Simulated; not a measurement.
# The cost of calculations on HfNH

HfNH has 3 atoms, and is taken here with a charge of +1 and with spin multiplicity 2. A run at the CCSDT(Q)/def2-TZVPP level (101 basis functions) needed 70 s, on one NVIDIA H100 GPU and 2 threads of an AMD EPYC 7R13 (Zen 3).

Neighbour distances: Hf–N 1.75 Å, N–H 1.01 Å. Single points, computed with an electronic-structure code. Settings: core potential.

| Method | Basis | Energy (hartree) | Correlation energy (hartree) | Wall time | Hardware | Notes |
| --- | --- | --- | --- | --- | --- | --- |
| PBE | def2-TZVPP (101 functions) | −103.03514 | – | 1.8 s | 1 × NVIDIA H100 + 2 threads, AMD EPYC 7R13 (Zen 3) | unrestricted |
| revPBE | def2-TZVPP (101 functions) | −103.11945 | – | 2.5 s | 1 × NVIDIA H100 + 2 threads, AMD EPYC 7R13 (Zen 3) | unrestricted |
| r²SCAN | def2-TZVPP (101 functions) | −103.06111 | – | 3.4 s | 1 × NVIDIA H100 + 2 threads, AMD EPYC 7R13 (Zen 3) | unrestricted |
| HF | def2-TZVPP (101 functions) | −102.24470 | – | 3.4 s | 1 thread, AMD EPYC 7R13 (Zen 3) | unrestricted |
| B3LYP | def2-TZVPP (101 functions) | −103.09188 | – | 1.5 s | 1 × NVIDIA H100 + 2 threads, AMD EPYC 7R13 (Zen 3) | unrestricted |
| PBE0 | def2-TZVPP (101 functions) | −102.99619 | – | 1.5 s | 1 × NVIDIA H100 + 2 threads, AMD EPYC 7R13 (Zen 3) | unrestricted |
| ωB97M-V | def2-TZVPP (101 functions) | −102.97046 | – | 3.3 s | 1 × NVIDIA H100 + 2 threads, AMD EPYC 7R13 (Zen 3) | unrestricted |
| B2PLYP | def2-TZVPP (101 functions) | −102.87277 | – | 1.9 s | 1 × NVIDIA H100 + 2 threads, AMD EPYC 7R13 (Zen 3) | 5 frozen orbitals; unrestricted |
| MP2 | def2-SVP (51 functions) | −102.41119 | −0.25039 | 2.0 s | 1 thread, Arm Neoverse V2 | 5 frozen orbitals; restricted open-shell |
| RPA@PBE | def2-TZVPP (101 functions) | −102.68029 | −0.46249 | 3.7 s | 1 × NVIDIA H100 + 2 threads, AMD EPYC 7R13 (Zen 3) | 5 frozen orbitals; unrestricted |
| CCSD(T) | def2-TZVPP (101 functions) | −102.54700 | −0.30230 | 46 s | 1 × NVIDIA H100 + 2 threads, AMD EPYC 7R13 (Zen 3) | 5 frozen orbitals; unrestricted |
| CCSD(T) | def2-QZVPP (168 functions) | −102.56608 | −0.31790 | 42 s | 1 × NVIDIA H100 + 2 threads, AMD EPYC 7R13 (Zen 3) | 5 frozen orbitals; unrestricted |
| CCSDT(Q) | def2-TZVPP (101 functions) | −102.54803 | −0.30333 | 70 s | 1 × NVIDIA H100 + 2 threads, AMD EPYC 7R13 (Zen 3) | 5 frozen orbitals; unrestricted |

No ratio to PBE/def2-TZVPP is drawn for the higher levels, because of different hardware or settings or searches for a lower state. CCSDT(Q)/def2-TZVPP lies 1.03 millihartree below CCSD(T)/def2-TZVPP.

The CCSDT(Q)/def2-TZVPP run was launched with `dft run in.yaml --threads 2 --pin off --events-out ev --progress --plain --max-ram 16896MiB --backend cuda --devices 0, --max-vram 18GiB`.

Each time is the wall time of a single run on a host shared with other jobs, which makes it rough. Other jobs may have used the GPU too. The program was a development build of December 2026, and later builds may differ in speed. Unless noted, its times include a search for a lower state from other starts. The results hold for the settings shown, and need not be converged.
